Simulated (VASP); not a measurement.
# How long does r²SCAN take for Nb3Pd?

The system is a crystal of composition Nb3Pd. A run at the r²SCAN level (4 atoms, 13×13×4 k mesh) took 11 min in VASP, with 1 MPI rank on an Intel Xeon.

Cell: 4 atoms, space group Cmmm, edges of 2.808, 2.808 and 9.077 Å, angles of 90°, 90° and 104.3°, 17.33 Å³ per atom. Single points with forces and stress, run with VASP 6.6.1. Settings: no spin polarisation.

| Method | Basis | k mesh | Gap (eV) | Pressure (GPa) | Largest force (eV/Å) | Wall time | Hardware | Notes |
| --- | --- | --- | --- | --- | --- | --- | --- | --- |
| PBE | PAW (Nb_sv, Pd), 520 eV | 6×6×2 | none | −0.2 | 0.248 | 34 s | 1 MPI rank, Intel Xeon 6975P-C (Granite Rapids) |  |
| r²SCAN | PAW (Nb_sv, Pd), 550 eV | 13×13×4 | none | −2.6 | 0.004 | 11 min | 1 MPI rank, Intel Xeon | also fields on a grid |

No ratio is drawn from the two times, since the runs differ in hardware and settings. The time of r²SCAN includes a first step with PBE, which took 3.3 min.

Each step of the r²SCAN run was launched with `mpirun -np 1 vasp_std > vasp.out`.

Times are wall-clock times, each measured once on a host shared with other jobs, which makes it rough. Results belong to these settings; their convergence is not shown here.
